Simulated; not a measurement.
# Timings for GeSiHO: PBE, CCSDT(Q) and more

GeSiHO has 4 atoms, and is taken here with a charge of +1 and with spin multiplicity 3, which need not be its ground state. A run at the CCSDT(Q)/cc-pVDZ level (64 basis functions) needed 95 s, on 1 thread of an AMD EPYC 7R43 (Zen 3). Every run below took under five minutes.

Neighbour distances: Ge–O 1.78 Å, Si–O 1.64 Å, Ge–H 1.56 Å. Single points, run with an electronic-structure code. Settings: unrestricted.

| Method | Basis | Energy (hartree) | Correlation energy (hartree) | Wall time | Hardware | Notes |
| --- | --- | --- | --- | --- | --- | --- |
| PBE | cc-pVDZ (64 functions) | −2441.41595 | – | 5.5 s | 1 thread, AMD EPYC 7R43 (Zen 3) |  |
| revPBE | cc-pVDZ (64 functions) | −2441.71573 | – | 6.5 s | 1 thread, AMD EPYC 7R43 (Zen 3) |  |
| r²SCAN | cc-pVDZ (64 functions) | −2441.87629 | – | 14 s | 1 thread, AMD EPYC 7R43 (Zen 3) |  |
| HF | cc-pVDZ (64 functions) | −2439.42274 | – | 7.0 s | 1 thread, AMD EPYC 7R43 (Zen 3) |  |
| B3LYP | cc-pVDZ (64 functions) | −2442.01587 | – | 8.0 s | 1 thread, AMD EPYC 7R43 (Zen 3) |  |
| PBE0 | cc-pVDZ (64 functions) | −2441.48400 | – | 3.9 s | 1 thread, AMD EPYC 7R43 (Zen 3) |  |
| ωB97M-V | cc-pVDZ (64 functions) | −2441.80385 | – | 15 s | 1 thread, AMD EPYC 7R43 (Zen 3) |  |
| B2PLYP | cc-pVDZ (64 functions) | −2441.35263 | – | 6.0 s | 1 thread, AMD EPYC 7R43 (Zen 3) | 20 frozen orbitals |
| RPA@PBE | cc-pVDZ (64 functions) | −2439.90041 | −0.53425 | 11 s | 1 thread, AMD EPYC 7R43 (Zen 3) | 20 frozen orbitals |
| CCSD(T) | cc-pVDZ (64 functions) | −2439.76437 | −0.34162 | 28 s | 1 thread, AMD EPYC 7R43 (Zen 3) | 20 frozen orbitals |
| CCSD(T) | cc-pVTZ (121 functions) | −2439.95914 | −0.41906 | 14 s | 1 × NVIDIA H100 + 2 threads, AMD EPYC 7R13 (Zen 3) | 20 frozen orbitals; also forces |
| CCSDT(Q) | cc-pVDZ (64 functions) | −2439.76712 | −0.34437 | 95 s | 1 thread, AMD EPYC 7R43 (Zen 3) | 20 frozen orbitals |

No ratio to PBE/cc-pVDZ is drawn for the higher levels, because of different hardware or settings or searches for a lower state. CCSDT(Q)/cc-pVDZ lies 2.75 millihartree below CCSD(T)/cc-pVDZ.

The CCSDT(Q)/cc-pVDZ run was launched with `dft run in.yaml --threads 1 --pin off --events-out ev --progress --plain --max-ram 2393MiB`.

Times are wall-clock times, each measured once on a host shared with other jobs, which makes it rough. Other jobs may have used the GPU too. The times of the program are those of a development build of December 2026. Unless noted, its times include a search for a lower state from other starts. Results belong to these settings; their convergence is not shown here.
